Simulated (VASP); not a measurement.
# What LDA and r²SCAN cost for PaN2

The system is a crystal of composition PaN2. A run at the r²SCAN level (3 atoms, 10×10×10 k mesh) took 16 min in VASP, with 1 MPI rank on an AMD EPYC (Zen 3).

Cell: 3 atoms, space group Fm-3m, edges of 4.122 Å, angles of 60°, 16.51 Å³ per atom. Single points with populations, computed with VASP 6.6.1. Settings: a 10×10×10 k mesh; spin-polarised.

| Method | Basis | Gap (eV) | Pressure (GPa) | Net moment (μB) | Wall time | Hardware |
| --- | --- | --- | --- | --- | --- | --- |
| LDA | PAW (N, Pa), 600 eV | none | −36.9 | 0.00 | 2.1 min | 1 MPI rank, Intel Xeon |
| PBEsol | PAW (N, Pa), 600 eV | none | −34.6 | 0.00 | 2.4 min | 1 MPI rank, Intel Xeon |
| r²SCAN | PAW (N, Pa), 800 eV | none | −31.0 | 1.00 | 16 min | 1 MPI rank, AMD EPYC (Zen 3) |

No ratio to LDA is drawn for r²SCAN, since the runs differ in hardware and settings. The time of r²SCAN includes a first step with PBE, which took 4.2 min.

Each step of the r²SCAN run was launched with `mpirun -np 1 vasp_std > vasp.out`.

Each time is the wall time of a single run on a shared host, where other jobs can slow it. The results hold for the settings shown, and need not be converged.
